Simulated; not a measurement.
# The cost of calculations on CH2GaOSn

CH2GaOSn (SMILES [CH][Sn].[OH][Ga]) has 6 atoms, and is taken here as neutral and with spin multiplicity 2. A run at the r²SCAN-D4/def2-SVP level (96 basis functions) needed 3.9 s, on 2 threads of an Intel Xeon Platinum 8259CL (Cascade Lake). Every run below took under a minute.

Neighbour distances: Sn–C 1.97 Å, Ga–O 1.76 Å, O–H 0.95 Å, C–H 1.08 Å. No bond of normal length joins CHSn and GaHO, which come within 2.90 Å. Single points, computed with an electronic-structure code. Settings: unrestricted. Each one ran with 2 threads of an Intel Xeon Platinum 8259CL (Cascade Lake).

| Method | Basis | Energy (hartree) | Wall time | Notes |
| --- | --- | --- | --- | --- |
| r²SCAN-D4 | def2-SVP (96 functions) | −2253.26889 | 3.9 s | no search from other starts; core potential |
| HF | STO-3G (57 functions) | −7976.52403 | 32 s |  |

No cost ratio is given, since the runs differ in settings. ⟨S²⟩ of the unrestricted determinant reaches 2.54, against 0.75 for a pure spin state.

The r²SCAN-D4/def2-SVP run was launched with `dft run input.yaml --threads 2 --pin off --max-ram 4350MiB --events-out events.jsonl --progress --plain --runs-dir runs`.

Times are wall-clock times, each measured once on a shared host, where other jobs can slow it. The program was a development build of December 2026, and later builds may differ in speed. Unless noted, its times include a search for a lower state from other starts. The results hold for the settings shown, and need not be converged.
